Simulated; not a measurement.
# How long does PBE0 take for Si2NH4F3?

Si2NH4F3 (SMILES F[Si](F)(F)N[SiH3]) has 10 atoms, and is taken here as neutral and with spin multiplicity 3, which need not be its ground state. A run at the PBE0/def2-SVPD level (169 basis functions) took 6.6 s, on 2 threads of an Intel Xeon 6975P-C (Granite Rapids). Every run below took under ten seconds.

Neighbour distances: Si–F 1.59 Å, Si–N 1.69 to 1.76 Å, Si–H 1.48 to 1.49 Å, N–H 1.01 Å. Single point, computed with an electronic-structure code. Settings: def2-SVPD (169 functions); unrestricted. PBE0 took 6.6 s on 2 threads of an Intel Xeon 6975P-C (Granite Rapids). Result: energy −934.65723 hartree.

Another geometry was used too. Neighbour distances: Si–F 1.58 to 1.59 Å, Si–N 1.69 to 1.75 Å, Si–H 1.46 to 1.47 Å, N–H 1.01 Å. Single point, computed with an electronic-structure code. Settings: def2-SVP (112 functions); unrestricted; no search from other starts. r²SCAN-D4 took 2.0 s on 2 threads of an Intel Xeon 6975P-C (Granite Rapids). Result: energy −935.01164 hartree.

The PBE0/def2-SVPD run was launched with `dft run input.yaml --threads 2 --pin off --max-ram 4350MiB --events-out events.jsonl --progress --plain --runs-dir runs`.

Each time is the wall time of a single run on a shared host, where other jobs can slow it. The program was a development build of December 2026, and later builds may differ in speed. Unless noted, its times include a search for a lower state from other starts. The results hold for the settings shown, and need not be converged.
